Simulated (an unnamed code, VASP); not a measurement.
What PBE and HSE06 cost for Si7O16

The system is a supercell of composition Si7O16 with a charge of −4 per cell. A run at the HSE06 level (23 atoms, 1×1×1 shifted k mesh) took 13 s in the unnamed code, on one NVIDIA H100 GPU and 2 threads of an AMD EPYC 7R13 (Zen 3).

Cell: 23 atoms, edges of 8.726, 8.726 and 7.186 Å, angles of 65.7°, 65.7° and 48.6°, 15.93 Å³ per atom. Single points with forces, run with the unnamed code. Settings: no spin polarisation. Hardware for each run: one NVIDIA H100 GPU and 2 threads of an AMD EPYC 7R13 (Zen 3).

Method  Basis                         k mesh         Gap (eV)  Largest force (eV/Å)  Wall time
LDA     PAW (an earlier set), 420 eV  1×1×1 shifted  4.27      0.668                 4.7 s
PBE     PAW (an earlier set), 420 eV  2×2×2 shifted  4.44      0.047                 5.4 s
r²SCAN  PAW (an earlier set), 500 eV  1×1×1 shifted  4.98      0.647                 4.8 s
HSE06   PAW (an earlier set), 420 eV  1×1×1 shifted  6.12      0.866                 13 s

No ratio to PBE is drawn for r²SCAN or HSE06, since the runs differ in settings. The gap is 1.85 eV wider with HSE06 than with LDA.

The cell is the same as above. Single points with forces and stress, computed with VASP 6.6.1. Settings: a 1×1×1 shifted k mesh; no spin polarisation; symmetry off.

Method  Basis                Largest force (eV/Å)  Hardware                      Notes
PBE     PAW (O, Si), 520 eV  0.174                 1 MPI rank, AMD EPYC (Zen 5)  also fields on a grid
r²SCAN  PAW (O, Si), 580 eV  0.496                 1 MPI rank, Intel Xeon        also fields on a grid
HSE06   PAW (O, Si), 520 eV  0.707                 1 MPI rank, Intel Xeon        PRECFOCK = Fast

Each step of the HSE06 (VASP) run was launched with:
    mpirun -np 1 vasp_std > vasp.out

Each time is the wall time of a single run on a host shared with other jobs, which makes it rough. Other jobs may have used the GPU too. The unnamed code was a development build of December 2026, and later builds may differ in speed. Gaps lie between the cell's highest filled and lowest empty level on the k mesh. The 1×1×1 mesh is coarse, and a denser one would cost more. The results hold for the settings shown, and need not be converged.
